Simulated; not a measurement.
# C5H8OS at 9 levels of theory: results, times and hardware

C5H8OS has 15 atoms, and is taken here with a charge of +1 and with spin multiplicity 2. A run at the CCSD(T)/def2-TZVPP level (340 basis functions) took 53 s, on one NVIDIA H100 GPU and 2 threads of an AMD EPYC 7R13 (Zen 3).

Neighbour distances: C–S 1.80 to 1.81 Å, C–O 1.21 Å, C–C 1.51 to 1.53 Å, C–H 1.09 to 1.10 Å. Single points, run with an electronic-structure code. Hardware for each run: one NVIDIA H100 GPU and 2 threads of an AMD EPYC 7R13 (Zen 3).

| Method | Basis | Energy (hartree) | Correlation energy (hartree) | Wall time | Notes |
| --- | --- | --- | --- | --- | --- |
| PBE-D4 | def2-TZVPP (340 functions) | −668.08815 | – | 3.5 s | unrestricted |
| r²SCAN-D4 | def2-TZVPP (340 functions) | −668.40368 | – | 4.3 s | unrestricted |
| B3LYP-D4 | def2-TZVPP (340 functions) | −668.61368 | – | 3.4 s | unrestricted |
| PBE0-D4 | def2-TZVPP (340 functions) | −668.12993 | – | 3.9 s | unrestricted |
| ωB97M-V | def2-TZVPP (340 functions) | −668.42757 | – | 6.5 s | unrestricted |
| B2PLYP | def2-TZVPP (340 functions) | −668.20947 | – | 7.0 s | 11 frozen orbitals; unrestricted |
| MP2 | def2-QZVPP (652 functions) | −667.52143 | −1.27876 | 11 s | 11 frozen orbitals; unrestricted |
| RPA@r²SCAN | cc-pVTZ (326 functions) | −668.05913 | −1.92916 | 19 s | 11 frozen orbitals; restricted open-shell |
| CCSD(T) | def2-TZVPP (340 functions) | −667.53176 | −1.31210 | 53 s | 11 frozen orbitals; unrestricted |

No ratio to PBE-D4/def2-TZVPP is drawn for the higher levels, because of different settings or searches for a lower state.

The CCSD(T)/def2-TZVPP run was launched with `dft run in.yaml --threads 2 --pin off --events-out ev --progress --plain --max-ram 22528MiB --backend cuda --devices 0, --max-vram 18GiB`.

Each time is the wall time of a single run on a host shared with other jobs, which makes it rough. Other jobs may have used the GPU too. The program was a development build of December 2026, and later builds may differ in speed. Unless noted, its times include a search for a lower state from other starts. The results hold for the settings shown, and need not be converged.
